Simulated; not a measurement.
# The cost of calculations on GaSi2NH6Cl2

GaSi2NH6Cl2 has 12 atoms, and is taken here as neutral and with spin multiplicity 1. A run at the r²SCAN-D4/def2-SVP level (148 basis functions) took 4.8 s, on 2 threads of an Arm Neoverse V1. Every run below took under ten seconds.

Neighbour distances include: Ga–Cl 2.27 Å, Ga–Si 2.86 Å, Ga–N 1.99 Å, Si–Cl 2.01 to 2.19 Å. Single points, computed with an electronic-structure code. Each run used 2 threads of an Arm Neoverse V1.

| Method | Basis | Energy (hartree) | HOMO–LUMO gap (eV) | Wall time | Notes |
| --- | --- | --- | --- | --- | --- |
| r²SCAN-D4 | def2-SVP (148 functions) | −3481.83862 | 4.86 | 4.8 s | no search from other starts |
| HF | STO-3G (65 functions) | −3438.65161 | – | 0.66 s |  |

No ratio is drawn from the two times, since the runs differ in settings.

The r²SCAN-D4/def2-SVP run was launched with `dft run input.yaml --threads 2 --pin off --max-ram 6090MiB --events-out events.jsonl --progress --plain --runs-dir runs`.

Times are wall-clock times, each measured once on a host shared with other jobs, which makes it rough. The program was a development build of December 2026, and later builds may differ in speed. Unless noted, its times include a search for a lower state from other starts. The results hold for the settings shown, and need not be converged.
